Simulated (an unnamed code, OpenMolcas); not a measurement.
# How long does ωB97X take for SiI3?

SiI3 has 4 atoms, and is taken here with a charge of +1 and with spin multiplicity 1. A run at the ωB97X/def2-TZVPP level (192 basis functions) needed 14 s in the unnamed code, on 2 threads of an AMD EPYC 7R13 (Zen 3).

Neighbour distances: Si–I 2.49 to 2.50 Å. Single point, computed with OpenMolcas 26.06. Settings: def2-SVP (96 functions); core potential; KT3. Result: energy −1189.87636 hartree, HOMO–LUMO gap 0.72 eV.

Another geometry was used too. Neighbour distances: Si–I 2.41 to 2.50 Å. The geometry need not be a minimum. Single point with forces, computed with the unnamed code. Settings: def2-TZVPP (192 functions); core potential. ωB97X took 14 s on 2 threads of an AMD EPYC 7R13 (Zen 3). Result: energy −1182.54102 hartree.

The ωB97X/def2-TZVPP run was launched with `dft run in.yaml --threads 2 --pin off --events-out ev --progress --plain --max-ram 20480MiB --backend cpu`.

Each time is the wall time of a single run on a shared host, where other jobs can slow it. The times of the unnamed code are those of a development build of December 2026. Unless noted, its times include a search for a lower state from other starts. The results hold for the settings shown, and need not be converged.
